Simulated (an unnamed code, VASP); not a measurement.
# Si36C35 at 2 levels of theory: results, times and hardware

The system is a supercell of composition Si36C35 with a charge of −2 per cell. A run at the HSE06 level (71 atoms, 2×2×2 k mesh) needed 20 min in the unnamed code, on 8 threads of an Intel Xeon at 2.5 GHz (Skylake/Cascade Lake).

Cell: 71 atoms, edges of 9.219, 9.219 and 10.053 Å, angles of 90°, 90° and 120°, 10.42 Å³ per atom. Single point with forces, computed with the unnamed code. Settings: plane waves to 420 eV with PAW; a 2×2×2 k mesh; no spin polarisation. HSE06 took 20 min on 8 threads of an Intel Xeon at 2.5 GHz (Skylake/Cascade Lake). Result: no gap, largest force 0.145 eV/Å.

Cell: 71 atoms, edges of 9.219, 9.219 and 10.053 Å, angles of 90°, 90° and 120°, 10.42 Å³ per atom. Its atoms' positions may differ from those above. Single point with forces, stress and fields on a grid, run with VASP 6.6.1. Settings: plane waves to 520 eV with PAW (C, Si); a 2×2×2 k mesh; no spin polarisation; PBE with 1 MPI rank on an AMD EPYC (Zen 5). Result: no gap, largest force 0.014 eV/Å.

The HSE06 run was launched with `dft run input.yaml --threads 8 --pin off --max-ram 32768MiB --backend cpu --events-out ev --progress --plain --runs-dir out`.

Each time is the wall time of a single run on a shared host, where other jobs can slow it. The times of the unnamed code are those of a development build of December 2026. Results belong to these settings; their convergence is not shown here.
